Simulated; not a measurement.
# The cost of calculations on ZrNH4F3

ZrNH4F3 has 9 atoms, and is taken here as neutral and with spin multiplicity 1. A geometry optimisation at the PBE0/def2-SVP level (107 basis functions) needed 73 s, on 2 threads of an Arm Neoverse V2.

Neighbour distances at the start: Zr–F 1.90 Å, Zr–N 2.14 Å, N–H 1.02 Å, H–H 0.72 Å. No bond of normal length joins ZrNH2F3 and H2, which come within 2.15 Å. Geometry optimisation, computed with an electronic-structure code. Settings: def2-SVP (107 functions); core potential. PBE0 took 73 s on 2 threads of an Arm Neoverse V2. Result: energy −403.36172 hartree, dipole 2.81 D.

Neighbour distances at the start: Zr–F 1.89 to 1.90 Å, Zr–N 2.14 Å, N–H 1.03 Å, H–H 0.73 Å. No bond of normal length joins ZrNH2F3 and H2, which come within 2.04 Å. Geometry optimisation, run with an electronic-structure code. Settings: def2-SVP (107 functions); core potential. LDA took 32 s on 2 threads of an Arm Neoverse V2. Result: energy −401.23941 hartree, dipole 2.95 D.

The PBE0 run was launched with `dft run input.yaml --threads 2 --pin off --max-ram 3072MiB --backend cpu --events-out ev --progress --plain --runs-dir out`.

Times are wall-clock times, each measured once on a host shared with other jobs, which makes it rough. The times of the program are those of a development build of December 2026. Unless noted, its times include a search for a lower state from other starts. Results belong to these settings; their convergence is not shown here.
